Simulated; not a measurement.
Timings for CuAl6: PBE and PBE0

CuAl6 has 7 atoms, and is taken here with a charge of +1 and with spin multiplicity 3, which need not be its ground state. A run at the PBE0-D4/def2-TZVP level (267 basis functions) finished in 50 s, on 4 threads of an Arm Neoverse V2. Every run below took under a minute.

Neighbour distances: Cu–Al 2.45 to 2.46 Å, Al–Al 2.54 to 2.91 Å. Single points, computed with an electronic-structure code. Settings: def2-TZVP (267 functions); unrestricted; no search from other starts. Each run used 4 threads of an Arm Neoverse V2.

Method   Energy (hartree)  Wall time  Notes
PBE-D4   −3093.94895       11 s       started from an earlier run
PBE0-D4  −3094.03874       50 s

No cost ratio is given, since the runs differ in settings.

The PBE0-D4 run was launched with:
    dft run in.yaml --threads 4 --pin off --events-out ev --progress --plain --max-ram 4787MiB

Each time is the wall time of a single run on a host shared with other jobs, which makes it rough. The program was a development build of December 2026, and later builds may differ in speed. Results belong to these settings; their convergence is not shown here.
